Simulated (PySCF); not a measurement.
# C5H5N3O: results and run times by method

C5H5N3O (SMILES COc1[nH]ncc1C#N) has 14 atoms, and is taken here as neutral and with spin multiplicity 1. An NMR calculation at the PBE0/pcSseg-1 level (178 basis functions) took 29 s in PySCF, on 1 thread of an Arm Neoverse V1. Every run below took under a minute.

Neighbour distances include: C–O 1.34 to 1.42 Å, N–N 1.34 Å, C–N 1.15 to 1.35 Å, C–C 1.39 to 1.42 Å. NMR calculations, computed with PySCF 2.14.0 (with in-house routines). Settings: density fitting. Each run used 1 thread of an Arm Neoverse V1.
- B97-2 (ANO-RCC-VDZP, 151 functions): 27 s; mean C shielding 81.1 ppm, mean H shielding 25.82 ppm, HOMO–LUMO gap 6.64 eV
- PBE0 (pcSseg-1, 178 functions; also field gradients and fields on a grid): 29 s; mean C shielding 72.7 ppm, mean H shielding 25.75 ppm, HOMO–LUMO gap 6.97 eV

No ratio is drawn from the two times, since the runs differ in settings.

Each time is the wall time of a single run on a shared host, where other jobs can slow it. Results belong to these settings; their convergence is not shown here.
